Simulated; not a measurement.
# Timings for BH3S2O: PBE, CCSD(T) and more

BH3S2O has 7 atoms, and is taken here as neutral and with spin multiplicity 1. A run at the CCSD(T)/def2-TZVPP level (188 basis functions) finished in 58 s, on 2 threads of an Arm Neoverse V2.

Neighbour distances: S–S 2.05 Å, B–O 1.29 Å, S–H 1.35 Å, O–H 0.98 Å. No bond of normal length joins BHO and H2S2, which come within 2.22 Å. Single points, computed with an electronic-structure code. Settings: def2-TZVPP (188 functions). Each one ran with 2 threads of an Arm Neoverse V2.

| Method | Energy (hartree) | Correlation energy (hartree) | HOMO–LUMO gap (eV) | Wall time | Notes |
| --- | --- | --- | --- | --- | --- |
| PBE-D4 | −897.83614 | – | – | 2.2 s |  |
| r²SCAN-D4 | −898.18266 | – | – | 5.0 s |  |
| B3LYP-D4 | −898.34746 | – | – | 3.3 s |  |
| PBE0-D4 | −897.90189 | – | 4.84 | 3.1 s |  |
| ωB97M-V | −898.22007 | – | – | 9.5 s |  |
| CCSD(T) | −897.15543 | −0.75748 | – | 58 s | 12 frozen orbitals |

With matching settings and hardware, r²SCAN-D4 took about 2.3 times as long as PBE-D4, ωB97M-V about 4.3 times and CCSD(T) about 26 times.

The CCSD(T) run was launched with `dft run in.yaml --threads 2 --pin off --events-out ev --progress --plain --max-ram 4352MiB`.

Each time is the wall time of a single run on a shared host, where other jobs can slow it. The program was a development build of December 2026, and later builds may differ in speed. Unless noted, its times include a search for a lower state from other starts. Results belong to these settings; their convergence is not shown here.
